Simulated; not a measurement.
# How long does r²SCAN take for ZnGa2Te4?

The system is a crystal of composition ZnGa2Te4. A relaxation of cell and atoms at the r²SCAN+rVV10 level (7 atoms, 6×6×6 k mesh) finished in 2.7 min, on 2 threads of an AMD EPYC 7R13 (Zen 3).

Starting cell: 7 atoms, space group R-3m, edges of 13.914 Å, angles of 17.2°, 29.40 Å³ per atom. Relaxation of cell and atoms, computed with an electronic-structure code. Further output: fields on a grid. Settings: plane waves to 500 eV with PAW; a 6×6×6 k mesh; no spin polarisation. r²SCAN+rVV10 took 2.7 min on 2 threads of an AMD EPYC 7R13 (Zen 3). Result: relaxed volume 29.77 Å³/atom, gap 0.23 eV.

Starting cell: 14 atoms, space group P1, edges of 13.794, 27.461 and 13.772 Å, angles of 17.6°, 17.6° and 17.2°, 29.19 Å³ per atom. Relaxation of cell and atoms, run with an electronic-structure code. Settings: plane waves to 420 eV with PAW; a 6×4×6 k mesh; no spin polarisation. PBEsol took 10 min on one NVIDIA H100 GPU and 2 threads of an AMD EPYC 7R13 (Zen 3). Result: relaxed volume 29.75 Å³/atom, no gap.

The r²SCAN+rVV10 run was launched with `dft run input.yaml --threads 2 --pin off --max-ram 20275MiB --backend cpu --events-out ev --progress --plain --runs-dir out`.

Each time is the wall time of a single run on a host shared with other jobs, which makes it rough. Other jobs may have used the GPU too. The program was a development build of December 2026, and later builds may differ in speed. Gaps are read on the k mesh, which can miss the band edges. The results hold for the settings shown, and need not be converged.
